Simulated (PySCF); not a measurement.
# Timings for C5H11P: BLYP and PBE0

C5H11P (SMILES C=CCPCC) has 17 atoms, and is taken here as neutral and with spin multiplicity 1. A TDDFT calculation at the PBE0/def2-SVPD level (212 basis functions) needed 27 s in PySCF, on 1 thread of an Intel Xeon Platinum 8375C (Ice Lake). Every run below took under a minute.

Neighbour distances: C–P 1.87 to 1.88 Å, C–C 1.32 to 1.52 Å, P–H 1.40 Å, C–H 1.08 to 1.09 Å. TDDFT calculations with polarisability, run with PySCF 2.14.0 (with in-house routines). Settings: def2-SVPD (212 functions); density fitting. Each one ran with 1 thread of an Intel Xeon Platinum 8375C (Ice Lake).

| Method | Lowest singlet excitation (eV) | HOMO–LUMO gap (eV) | Wall time | Notes |
| --- | --- | --- | --- | --- |
| BLYP | 4.95 | 4.84 | 33 s | 3 singlets and 2 triplets |
| PBE0 | 5.85 | 6.94 | 27 s | 6 singlets and 2 triplets |

No ratio is drawn from the two times, since the runs differ in settings.

Times are wall-clock times, each measured once on a shared host, where other jobs can slow it. Results belong to these settings; their convergence is not shown here.
